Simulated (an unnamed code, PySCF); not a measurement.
# C4H7B: results and run times by method

C4H7B (SMILES BC1CC1=C) has 12 atoms, and is taken here as neutral and with spin multiplicity 1. An NMR calculation at the B3LYP/pcSseg-2 level (278 basis functions) finished in 30 s in PySCF, on 1 thread of an Arm Neoverse V2.

Neighbour distances: C–C 1.32 to 1.54 Å, B–C 1.53 Å, C–H 1.09 to 1.10 Å, B–H 1.21 Å. NMR calculations, computed with PySCF 2.14.0 (with in-house routines). Settings: pcSseg-2 (278 functions); density fitting. Hardware for each run: 1 thread of an Arm Neoverse V2.

| Method | Mean C shielding (ppm) | Mean H shielding (ppm) | HOMO–LUMO gap (eV) | Wall time |
| --- | --- | --- | --- | --- |
| B97-D | 103.3 | 27.09 | 4.49 | 40 s |
| PBE | 100.0 | 26.70 | 4.38 | 36 s |
| B3LYP | 101.5 | 27.10 | 6.00 | 30 s |
| PBE0 | 106.5 | 26.88 | 6.44 | 31 s |
| ωB97X-D | 107.7 | 27.10 | 10.11 | 39 s |

With matching settings and hardware, PBE0 took about 0.84 times as long as PBE. A ratio under one can come from fewer iterations or a quieter host.

Another geometry was used too. Neighbour distances: C–C 1.31 to 1.54 Å, B–C 1.53 Å, C–H 1.08 to 1.09 Å, B–H 1.17 Å. Single point, run with the unnamed code. Settings: def2-SVP (105 functions); no search from other starts. r²SCAN-D4 result: energy −181.14241 hartree.

The r²SCAN-D4/def2-SVP run was launched with `dft run input.yaml --threads 2 --pin off --max-ram 4350MiB --events-out events.jsonl --progress --plain --runs-dir runs`.

Times are wall-clock times, each measured once on a host shared with other jobs, which makes it rough. The unnamed code was a development build of December 2026. Results belong to these settings; their convergence is not shown here.
